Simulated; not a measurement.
# B10 at 7 levels of theory: results, times and hardware

B10 has 10 atoms, and is taken here with a charge of +1 and with spin multiplicity 2. A run at the CCSD(T)/def2-SVP level (140 basis functions) finished in 85 s, on 4 threads of an Arm Neoverse V1, building on an earlier run.

Neighbour distances: B–B 1.55 to 1.88 Å. Single points, computed with an electronic-structure code. Settings: unrestricted; no search from other starts. Each one ran with 4 threads of an Arm Neoverse V1.

| Method | Basis | Energy (hartree) | Correlation energy (hartree) | Wall time | Notes |
| --- | --- | --- | --- | --- | --- |
| PBE-D4 | def2-TZVP (310 functions) | −247.60246 | – | 9.5 s | started from an earlier run |
| r²SCAN-D4 | def2-TZVP (310 functions) | −247.81605 | – | 25 s | started from an earlier run |
| HF | STO-3G (50 functions) | −242.99996 | – | 0.70 s |  |
| CAM-B3LYP-D4 | def2-TZVP (310 functions) | −247.73507 | – | 25 s | started from an earlier run |
| PBE0-D4 | def2-TZVP (310 functions) | −247.62989 | – | 19 s | started from an earlier run |
| MP2 | def2-TZVP (310 functions) | −247.16277 | −0.93553 | 27 s | 10 frozen orbitals; started from an earlier run |
| CCSD(T) | def2-SVP (140 functions) | −246.85745 | −0.88992 | 85 s | 10 frozen orbitals; started from an earlier run |

No ratio to PBE-D4/def2-TZVP is drawn for the higher levels, because of different settings or a start from an earlier run. ⟨S²⟩ of the unrestricted determinant reaches 1.48, against 0.75 for a pure spin state.

The CCSD(T)/def2-SVP run was launched with `dft run in.yaml --threads 4 --pin off --events-out ev --progress --plain --max-ram 6963MiB`.

Times are wall-clock times, each measured once on a host shared with other jobs, which makes it rough. The times of the program are those of a development build of December 2026. The results hold for the settings shown, and need not be converged.
